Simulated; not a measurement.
# Timings for C2H10B2O2: HF and r²SCAN

C2H10B2O2 (SMILES CC[BH-]1[OH+][BH2-][OH+]1) has 16 atoms, and is taken here as neutral and with spin multiplicity 1. A run at the r²SCAN-D4/def2-SVP level (134 basis functions) took 2.3 s, on 2 threads of an Arm Neoverse V2. Every run below took under ten seconds.

Neighbour distances include: B–O 1.55 to 1.57 Å, C–C 1.53 Å, B–C 1.62 Å, O–H 0.96 Å. Single points, computed with an electronic-structure code. Hardware for each run: 2 threads of an Arm Neoverse V2.

| Method | Basis | Energy (hartree) | HOMO–LUMO gap (eV) | Wall time | Notes |
| --- | --- | --- | --- | --- | --- |
| r²SCAN-D4 | def2-SVP (134 functions) | −282.08929 | 7.25 | 2.3 s | no search from other starts |
| HF | STO-3G (40 functions) | −277.22813 | – | 0.18 s |  |

No cost ratio is given, since the runs differ in settings.

The r²SCAN-D4/def2-SVP run was launched with `dft run input.yaml --threads 2 --pin off --max-ram 6090MiB --events-out events.jsonl --progress --plain --runs-dir runs`.

Times are wall-clock times, each measured once on a host shared with other jobs, which makes it rough. The program was a development build of December 2026, and later builds may differ in speed. Unless noted, its times include a search for a lower state from other starts. Results belong to these settings; their convergence is not shown here.
